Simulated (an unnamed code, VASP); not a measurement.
# GaAl2N3: results and run times by method

The system is a crystal of composition GaAl2N3. A relaxation of cell and atoms at the r²SCAN+rVV10 level (6 atoms, 12×12×4 k mesh) needed 18 min in VASP, with 1 MPI rank on an Intel Xeon.

Starting cell: 6 atoms, space group P-3m1, edges of 2.903, 2.903 and 7.115 Å, angles of 90°, 90° and 120°, 8.65 Å³ per atom. Relaxation of cell and atoms, run with VASP 6.6.1. Settings: plane waves to 660 eV with PAW (Al, Ga_d, N); a 12×12×4 k mesh; no spin polarisation. r²SCAN+rVV10 took 18 min with 1 MPI rank on an Intel Xeon. Result: relaxed volume 8.58 Å³/atom, gap 3.62 eV.

The time of r²SCAN+rVV10 includes a first relaxation with PBE, which took 3.7 min.

Starting cell: 6 atoms, space group P1, edges of 2.925, 2.947 and 7.068 Å, angles of 90.7°, 90.4° and 121.5°, 8.65 Å³ per atom. Relaxation of cell and atoms, computed with the unnamed code. Settings: plane waves to 420 eV with PAW; a 9×9×4 k mesh; no spin polarisation; PBEsol. Result: relaxed volume 8.65 Å³/atom, gap 3.02 eV.

Each step of the r²SCAN+rVV10 run was launched with `mpirun -np 1 vasp_std > vasp.out`.

Each time is the wall time of a single run on a host shared with other jobs, which makes it rough. The unnamed code was a development build of December 2026. Gaps are read on the k mesh, which can miss the band edges. The results hold for the settings shown, and need not be converged.
